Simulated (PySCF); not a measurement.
# OsH6S: results and run times by method

OsH6S has 8 atoms, and is taken here with a charge of −1 and with spin multiplicity 2. A run at the CAM-B3LYP level (80 basis functions) needed 8.3 s in PySCF, on 2 threads of an Arm Neoverse V1, building on an earlier run. Every run below took under a minute.

Neighbour distances: Os–S 2.31 Å, Os–H 1.62 to 1.69 Å, S–H 1.42 Å. Single points with forces, run with PySCF 2.14.0. Settings: Os def2-SVP with ECP60, H def2-SVP, S def2-SVP (80 functions); unrestricted; density fitting; started from an earlier run. Each run used 2 threads of an Arm Neoverse V1.

| Method | Energy (hartree) | Wall time |
| --- | --- | --- |
| BLYP | −492.27873 | 4.8 s |
| M06-L | −492.34990 | 9.9 s |
| CAM-B3LYP | −492.24832 | 8.3 s |
| TPSSh | −492.32356 | 10 s |

No ratio to BLYP is drawn for M06-L, CAM-B3LYP or TPSSh, because of a start from an earlier run. The highest filled level lies above zero in at least one run, where the extra charge is then held only by the finite basis.

The CAM-B3LYP run was launched with `OMP_NUM_THREADS=2 python run.py`.

Times are wall-clock times, each measured once on a host shared with other jobs, which makes it rough. The results hold for the settings shown, and need not be converged.
